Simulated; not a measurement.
# Si11O24 at 4 levels of theory: results, times and hardware

The system is a supercell of composition Si11O24. A run at the HSE06 level (35 atoms, 1×1×1 shifted k mesh) finished in 35 s, on one NVIDIA H100 GPU and 2 threads of an AMD EPYC 7R13 (Zen 3), building on an earlier run.

Cell: 35 atoms, edges of 7.454, 7.454 and 10.042 Å, angles of 70.3°, 70.3° and 71.4°, 13.75 Å³ per atom. Single points with forces, run with an electronic-structure code. Settings: a 1×1×1 shifted k mesh; no spin polarisation. Each one ran with one NVIDIA H100 GPU and 2 threads of an AMD EPYC 7R13 (Zen 3).

| Method | Basis | Gap (eV) | Largest force (eV/Å) | Wall time | Notes |
| --- | --- | --- | --- | --- | --- |
| PBE | PAW (an earlier set), 550 eV | 0.01 | 0.027 | 5.6 s |  |
| r²SCAN | PAW (an earlier set), 500 eV | 0.02 | 0.447 | 11 s |  |
| HSE06 | PAW (an earlier set), 420 eV | 0.66 | 1.000 | 35 s | started from an earlier run; also populations and analysis of states |

No ratio to PBE is drawn for r²SCAN or HSE06, since the runs differ in settings. At one k point in this cell, the results of HSE06 may be off.

Another structure of this composition, at the start: 35 atoms, edges of 7.124, 7.124 and 9.530 Å, angles of 70.5°, 70.5° and 70.8°, 11.90 Å³ per atom. Relaxation of the atoms, run with an electronic-structure code. Further output: fields on a grid. Settings: plane waves to 500 eV with PAW (an earlier set); a 2×2×2 k mesh; no spin polarisation. r²SCAN-D3(BJ) took 7.9 min on 4 threads of an Arm Neoverse V2. Result: gap 4.53 eV.

The r²SCAN-D3(BJ) run was launched with `dft run input.yaml --threads 4 --pin off --max-ram 10240MiB --backend cpu --events-out ev --progress --plain --runs-dir out`.

Times are wall-clock times, each measured once on a shared host, where other jobs can slow it. Other jobs may have used the GPU too. The program was a development build of December 2026, and later builds may differ in speed. Gaps lie between the cell's highest filled and lowest empty level on the k mesh. The 1×1×1 mesh is coarse, and a denser one would cost more. The results hold for the settings shown, and need not be converged.
